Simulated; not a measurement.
# What HF and r²SCAN cost for GeSiH2Cl

GeSiH2Cl (SMILES [SiH]=[GeH][Cl]) has 5 atoms, and is taken here as neutral and with spin multiplicity 2. A run at the r²SCAN-D4/def2-SVP level (78 basis functions) took 6.9 s, on 1 thread of an Intel Xeon at 2.5 GHz (Skylake/Cascade Lake). Every run below took under ten seconds.

Neighbour distances: Ge–Cl 2.17 Å, Ge–Si 2.40 Å, Ge–H 1.70 Å, Si–H 1.51 Å. Single points, computed with an electronic-structure code. Settings: unrestricted. Each one ran with 1 thread of an Intel Xeon at 2.5 GHz (Skylake/Cascade Lake).

| Method | Basis | Energy (hartree) | Wall time | Notes |
| --- | --- | --- | --- | --- |
| r²SCAN-D4 | def2-SVP (78 functions) | −2827.29459 | 6.9 s | no search from other starts |
| HF | STO-3G (38 functions) | −2793.03365 | 2.5 s |  |

No ratio is drawn from the two times, since the runs differ in settings.

The r²SCAN-D4/def2-SVP run was launched with `dft run input.yaml --threads 1 --pin off --max-ram 2610MiB --events-out events.jsonl --progress --plain --runs-dir runs`.

Times are wall-clock times, each measured once on a host shared with other jobs, which makes it rough. The times of the program are those of a development build of December 2026. Unless noted, its times include a search for a lower state from other starts. Results belong to these settings; their convergence is not shown here.
